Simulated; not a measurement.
# The cost of calculations on C4H11GaO

C4H11GaO (SMILES CO[CH](C)[GaH][CH3]) has 17 atoms, and is taken here as neutral and with spin multiplicity 1. A run at the CCSD(T)/def2-SVP level (157 basis functions) took 2.2 min, on 2 threads of an Intel Xeon at 2.5 GHz (Skylake/Cascade Lake).

Neighbour distances include: Ga–C 1.98 to 2.00 Å, C–O 1.41 to 1.46 Å, C–C 1.52 Å, Ga–H 1.58 Å. Single points, run with an electronic-structure code. Each run used 2 threads of an Intel Xeon at 2.5 GHz (Skylake/Cascade Lake).

| Method | Basis | Energy (hartree) | Correlation energy (hartree) | Wall time | Notes |
| --- | --- | --- | --- | --- | --- |
| MP2 | def2-TZVPP (357 functions) | −2157.21831 | −1.17943 | 42 s | 14 frozen orbitals |
| CCSD(T) | def2-SVP (157 functions) | −2156.59902 | −1.07016 | 2.2 min | 14 frozen orbitals |

No ratio is drawn from the two times, since the runs differ in settings.

Another geometry was used too. Neighbour distances include: Ga–C 2.05 to 2.09 Å, C–O 1.39 to 1.43 Å, C–C 1.53 Å, Ga–H 1.60 Å. Single point, run with an electronic-structure code. Settings: def2-SVP (157 functions); no search from other starts. r²SCAN-D4 took 6.9 s on 2 threads of an Intel Xeon at 2.5 GHz (Skylake/Cascade Lake). Result: energy −2158.51478 hartree, HOMO–LUMO gap 3.52 eV.

The CCSD(T)/def2-SVP run was launched with `dft run input.yaml --threads 2 --pin off --max-ram 5220MiB --events-out events.jsonl --progress --plain --runs-dir runs`.

Each time is the wall time of a single run on a shared host, where other jobs can slow it. The program was a development build of December 2026, and later builds may differ in speed. Unless noted, its times include a search for a lower state from other starts. The results hold for the settings shown, and need not be converged.
